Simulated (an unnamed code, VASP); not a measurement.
# What r²SCAN cost for Mg6

The system is an interface cell of composition Mg6. A relaxation of the atoms and part of the cell at the r²SCAN level (6 atoms, 18×18×5 k mesh) finished in 63 s in the unnamed code, on 4 threads of an Intel Xeon Platinum 8175M (Skylake).

Starting cell: 6 atoms, edges of 3.180, 3.180 and 15.478 Å, angles of 90°, 90° and 120°. Relaxation of the atoms and part of the cell, computed with the unnamed code. Further output: fields on a grid. Settings: plane waves to 500 eV with PAW (an earlier set); an 18×18×5 k mesh; no spin polarisation. r²SCAN took 63 s on 4 threads of an Intel Xeon Platinum 8175M (Skylake). Result: no gap.

Another structure of this composition: 6 atoms, edges of 3.196, 3.196 and 15.558 Å, angles of 90°, 90° and 120°. Single point with forces and stress, computed with VASP 6.6.1. Settings: plane waves to 520 eV with PAW (Mg); an 18×18×5 k mesh; no spin polarisation; PBE. Result: no gap.

The r²SCAN run was launched with `dft run input.yaml --threads 4 --pin off --max-ram 10240MiB --backend cpu --events-out ev --progress --plain --runs-dir out`.

Times are wall-clock times, each measured once on a shared host, where other jobs can slow it. The times of the unnamed code are those of a development build of December 2026. Results belong to these settings; their convergence is not shown here.
